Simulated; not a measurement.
# CH3InO at 11 levels of theory: results, times and hardware

CH3InO has 6 atoms, and is taken here as neutral and with spin multiplicity 1. A run at the CCSD(T)/def2-TZVPP level (154 basis functions) finished in 8.0 s, on 4 threads of an Arm Neoverse V1. Every run below took under ten seconds.

Neighbour distances: In–O 1.82 Å, In–C 2.10 Å, C–H 1.09 Å. The geometry need not be a minimum. Single points, run with an electronic-structure code. Settings: core potential. Hardware for each run: 4 threads of an Arm Neoverse V1.

| Method | Basis | Energy (hartree) | Correlation energy (hartree) | HOMO–LUMO gap (eV) | Wall time | Notes |
| --- | --- | --- | --- | --- | --- | --- |
| LDA | def2-TZVPP (154 functions) | −304.05238 | – | – | 0.55 s |  |
| PBE-D4 | def2-TZVPP (154 functions) | −305.15967 | – | – | 0.80 s |  |
| B97M-V | def2-TZVPP (154 functions) | −305.25735 | – | – | 3.9 s |  |
| r²SCAN-D4 | def2-TZVPP (154 functions) | −305.29079 | – | – | 1.8 s |  |
| B3LYP-D4 | def2-TZVPP (154 functions) | −305.35543 | – | – | 1.1 s |  |
| PBE0-D4 | def2-TZVPP (154 functions) | −305.14705 | – | 5.74 | 1.1 s |  |
| ωB97M-V | def2-TZVPP (154 functions) | −305.17402 | – | – | 3.6 s |  |
| PBE-QIDH | def2-TZVPP (154 functions) | −304.92281 | – | – | 2.3 s | 6 frozen orbitals |
| MP2 | def2-QZVPP (286 functions) | −304.61938 | −0.94861 | – | 4.8 s | 6 frozen orbitals |
| RPA@PBE | def2-TZVPP (154 functions) | −304.69372 | −1.08224 | – | 3.2 s | 6 frozen orbitals |
| CCSD(T) | def2-TZVPP (154 functions) | −304.41575 | −0.75277 | – | 8.0 s | 6 frozen orbitals |

With matching settings and hardware, PBE-QIDH/def2-TZVPP took about 0.59 times as long as B97M-V/def2-TZVPP, RPA@PBE/def2-TZVPP about 0.83 times and CCSD(T)/def2-TZVPP about 2.1 times. A ratio under one can come from fewer iterations or a quieter host. No ratio to B97M-V/def2-TZVPP is drawn for MP2/def2-QZVPP, since the runs differ in settings.

The CCSD(T)/def2-TZVPP run was launched with `dft run in.yaml --threads 4 --pin off --events-out ev --progress --plain --max-ram 9574MiB`.

Times are wall-clock times, each measured once on a host shared with other jobs, which makes it rough. The program was a development build of December 2026, and later builds may differ in speed. Unless noted, its times include a search for a lower state from other starts. The results hold for the settings shown, and need not be converged.
